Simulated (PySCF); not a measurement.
# Timings for C2H9ClO2SSi2: ωB97X-D and B3LYP

C2H9ClO2SSi2 (SMILES CO[SiH2]S[SiH](Cl)OC) has 17 atoms, and is taken here as neutral and with spin multiplicity 1. A run at the B3LYP/def2-SVP level (173 basis functions) finished in 10 s in PySCF, on 1 thread of an AMD EPYC 7B13 (Zen 3).

Neighbour distances include: Si–Cl 2.01 Å, Si–S 2.12 to 2.17 Å, Si–O 1.61 to 1.62 Å, C–O 1.40 Å. NMR calculation, run with PySCF 2.14.0 (with in-house routines). Settings: pcSseg-1 (209 functions); density fitting; continuum solvent, dimethylsulfoxide. ωB97X-D took 41 s on 1 thread of an AMD EPYC 7B13 (Zen 3). Result: mean C shielding 133.4 ppm, mean H shielding 27.42 ppm, HOMO–LUMO gap 11.19 eV.

The geometry is the same as above. Single point, run with PySCF 2.14.0 (with in-house routines). Settings: def2-SVP (173 functions); density fitting; continuum solvent, dimethylsulfoxide. B3LYP took 10 s on 1 thread of an AMD EPYC 7B13 (Zen 3). Result: energy −1669.05619 hartree, HOMO–LUMO gap 7.21 eV, dipole 2.57 D.

Each time is the wall time of a single run on a shared host, where other jobs can slow it. Results belong to these settings; their convergence is not shown here.
